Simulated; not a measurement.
# What HF and r²SCAN cost for C3H3CaLi

C3H3CaLi has 8 atoms, and is taken here as neutral and with spin multiplicity 1. A run at the r²SCAN-D4/def2-SVP level (90 basis functions) needed 1.2 s, on 2 threads of an Intel Xeon Platinum 8488C (Sapphire Rapids).

Neighbour distances include: Ca–C 2.94 Å, Li–Ca 2.70 Å, C–C 1.22 to 1.47 Å, Li–C 2.04 Å. Single points, computed with an electronic-structure code. Each one ran with 2 threads of an Intel Xeon Platinum 8488C (Sapphire Rapids).

| Method | Basis | Energy (hartree) | Wall time | Notes |
| --- | --- | --- | --- | --- |
| r²SCAN-D4 | def2-SVP (90 functions) | −800.85171 | 1.2 s | no search from other starts |
| HF | STO-3G (36 functions) | −791.19697 | 0.16 s |  |

No cost ratio is given, since the runs differ in settings.

The r²SCAN-D4/def2-SVP run was launched with `dft run input.yaml --threads 2 --pin off --max-ram 4350MiB --events-out events.jsonl --progress --plain --runs-dir runs`.

Times are wall-clock times, each measured once on a shared host, where other jobs can slow it. The times of the program are those of a development build of December 2026. Unless noted, its times include a search for a lower state from other starts. The results hold for the settings shown, and need not be converged.
